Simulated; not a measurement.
# Timings for C2H11NSSi2: HF and B3LYP

C2H11NSSi2 (SMILES CS[Si](C)(N)[SiH3]) has 17 atoms, and is taken here as neutral and with spin multiplicity 1. A geometry optimisation at the B3LYP-D4/STO-3G level (53 basis functions) finished in 64 s, on 1 thread of an Arm Neoverse V2.

Neighbour distances at the start include: Si–S 2.13 Å, Si–Si 2.34 Å, C–S 1.87 Å, Si–N 1.69 Å. Geometry optimisations, run with an electronic-structure code. Settings: STO-3G (53 functions).

| Method | Energy (hartree) | Dipole (D) | Wall time | Hardware |
| --- | --- | --- | --- | --- |
| HF | −1099.42413 | 0.67 | 30 s | 1 thread, Arm Neoverse V1 |
| B3LYP-D4 | −1102.06937 | 0.59 | 64 s | 1 thread, Arm Neoverse V2 |

No ratio is drawn from the two times, since the runs differ in hardware.

The B3LYP-D4 run was launched with `dft run input.yaml --threads 1 --pin off --max-ram 2048MiB --backend cpu --events-out ev --progress --plain --runs-dir out`.

Times are wall-clock times, each measured once on a shared host, where other jobs can slow it. The times of the program are those of a development build of December 2026. Unless noted, its times include a search for a lower state from other starts. Results belong to these settings; their convergence is not shown here.
